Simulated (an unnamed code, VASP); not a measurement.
# BiPO4: results and run times by method

The system is a crystal of composition BiPO4. A relaxation of cell and atoms at the r²SCAN+rVV10 level (6 atoms, 6×6×4 k mesh) finished in 12 min in VASP, with 1 MPI rank on an AMD EPYC (Zen 5).

Starting cell: 6 atoms, space group P4/mmm, edges of 3.515, 3.515 and 5.327 Å, angles of 90°, 10.97 Å³ per atom. Relaxation of cell and atoms, computed with VASP 6.6.1. Settings: plane waves to 660 eV with PAW (Bi_d, O, P); a 6×6×4 k mesh; no spin polarisation. r²SCAN+rVV10 took 12 min with 1 MPI rank on an AMD EPYC (Zen 5). Result: relaxed volume 10.98 Å³/atom, no gap.

The time of r²SCAN+rVV10 includes a first relaxation with PBE, which took 3.2 min.

Starting cell: 6 atoms, space group P4/mmm, edges of 3.808, 3.808 and 5.480 Å, angles of 90°, 13.24 Å³ per atom. Relaxation of cell and atoms, run with the unnamed code. Settings: plane waves to 420 eV with PAW; a 6×6×4 k mesh; no spin polarisation; PBEsol. Result: relaxed volume 10.97 Å³/atom, no gap.

Each step of the r²SCAN+rVV10 run was launched with `mpirun -np 1 vasp_std > vasp.out`.

Each time is the wall time of a single run on a host shared with other jobs, which makes it rough. The results hold for the settings shown, and need not be converged.
